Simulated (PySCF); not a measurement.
# C6H6O2S at 2 levels of theory: results, times and hardware

C6H6O2S (SMILES c1scc2c1OCCO2) has 15 atoms, and is taken here as neutral and with spin multiplicity 1. A TDDFT calculation at the PBE0/def2-SVPD level (241 basis functions) took 56 s in PySCF, on 1 thread of an Arm Neoverse V2. Every run below took under a minute.

Neighbour distances: C–S 1.72 Å, C–O 1.37 to 1.41 Å, C–C 1.36 to 1.53 Å, C–H 1.07 to 1.10 Å. TDDFT calculations with polarisability, run with PySCF 2.14.0 (with in-house routines). Settings: density fitting. Each run used 1 thread of an Arm Neoverse V2.
- revPBE (pcseg-1, 160 functions; 3 singlets and 2 triplets): 31 s; lowest singlet excitation 4.91 eV, HOMO–LUMO gap 4.19 eV
- PBE0 (def2-SVPD, 241 functions; 6 singlets and 2 triplets): 56 s; lowest singlet excitation 5.31 eV, HOMO–LUMO gap 6.09 eV

No cost ratio is given, since the runs differ in settings.

Each time is the wall time of a single run on a shared host, where other jobs can slow it. The results hold for the settings shown, and need not be converged.
